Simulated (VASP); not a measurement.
# What PBE and r²SCAN cost for Mo3Si8

The system is a supercell of composition Mo3Si8. A run at the r²SCAN level (11 atoms, 4×4×3 k mesh) needed 6.3 min in VASP, with 1 MPI rank on an AMD EPYC (Zen 5). Every run below took under ten minutes.

Cell: 11 atoms, edges of 4.549, 4.549 and 7.873 Å, angles of 90°, 14.81 Å³ per atom. Single points with forces and stress, computed with VASP 6.6.1. Settings: a 4×4×3 k mesh; no spin polarisation.

| Method | Basis | Gap (eV) | Pressure (GPa) | Largest force (eV/Å) | Wall time | Hardware |
| --- | --- | --- | --- | --- | --- | --- |
| LDA | PAW (Mo_sv, Si), 400 eV | none | −6.2 | 0.117 | 93 s | 1 MPI rank, Intel Xeon |
| PBE | PAW (Mo_sv, Si), 400 eV | none | 0.0 | 0.050 | 1.7 min | 1 MPI rank, Intel Xeon |
| r²SCAN | PAW (Mo_sv, Si), 440 eV | none | −2.8 | 0.156 | 6.3 min | 1 MPI rank, AMD EPYC (Zen 5) |

No ratio to PBE is drawn for r²SCAN, since the runs differ in hardware and settings. The time of r²SCAN includes a first step with PBE, which took 1.7 min.

Each step of the r²SCAN run was launched with `mpirun -np 1 vasp_std > vasp.out`.

Each time is the wall time of a single run on a host shared with other jobs, which makes it rough. The results hold for the settings shown, and need not be converged.
